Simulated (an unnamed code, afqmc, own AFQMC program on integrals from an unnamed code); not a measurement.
# What PBE and CCSD(T) cost for CH5O3Zr

CH5O3Zr has 10 atoms, and is taken here as neutral and with spin multiplicity 4, which need not be its ground state. A run at the CCSD(T)/def2-TZVPP level (250 basis functions) needed 2.3 min in the unnamed code, on one NVIDIA H100 GPU and 1 thread of an AMD EPYC 7R13 (Zen 3).

Neighbour distances: Zr–O 1.95 to 2.39 Å, C–O 1.35 Å, O–H 0.96 Å, C–H 1.10 to 1.12 Å. Single points, run with the unnamed code. Settings: unrestricted; core potential. Hardware for each run: one NVIDIA H100 GPU and 1 thread of an AMD EPYC 7R13 (Zen 3).

| Method | Basis | Energy (hartree) | Correlation energy (hartree) | Wall time | Notes |
| --- | --- | --- | --- | --- | --- |
| PBE | def2-TZVP (194 functions) | −313.66355 | – | 13 s |  |
| r²SCAN | def2-TZVP (194 functions) | −313.83633 | – | 6.5 s |  |
| B3LYP | def2-TZVP (194 functions) | −313.96599 | – | 8.0 s |  |
| PBE0 | def2-TZVP (194 functions) | −313.63828 | – | 4.7 s |  |
| ωB97M-V | def2-TZVP (194 functions) | −313.75893 | – | 23 s |  |
| B2PLYP | def2-TZVP (194 functions) | −313.59308 | – | 12 s | 8 frozen orbitals |
| MP2 | def2-QZVPP (459 functions) | −313.09287 | −1.01793 | 21 s | 8 frozen orbitals |
| CCSD(T) | def2-TZVPP (250 functions) | −313.07231 | −1.01240 | 2.3 min | 8 frozen orbitals |

No ratio to PBE/def2-TZVP is drawn for the higher levels, because of different settings or searches for a lower state.

The geometry is the same as above. Single point, computed with afqmc (an in-house AFQMC program). Settings: def2-SVP (112 functions); unrestricted; 31 correlated electrons; integrals made beforehand. AFQMC/CISD (phaseless, with the CISD trial state; statistical error 0.75 millihartree) result: energy −312.52389 hartree.

The CCSD(T)/def2-TZVPP run was launched with `dft run in.yaml --threads 1 --pin off --events-out ev --progress --plain --max-ram 16896MiB --backend cuda --devices 0, --max-vram 18GiB`.

Each time is the wall time of a single run on a host shared with other jobs, which makes it rough. Other jobs may have used the GPU too. The unnamed code was a development build of December 2026, and later builds may differ in speed. Unless noted, its times include a search for a lower state from other starts. Results belong to these settings; their convergence is not shown here.
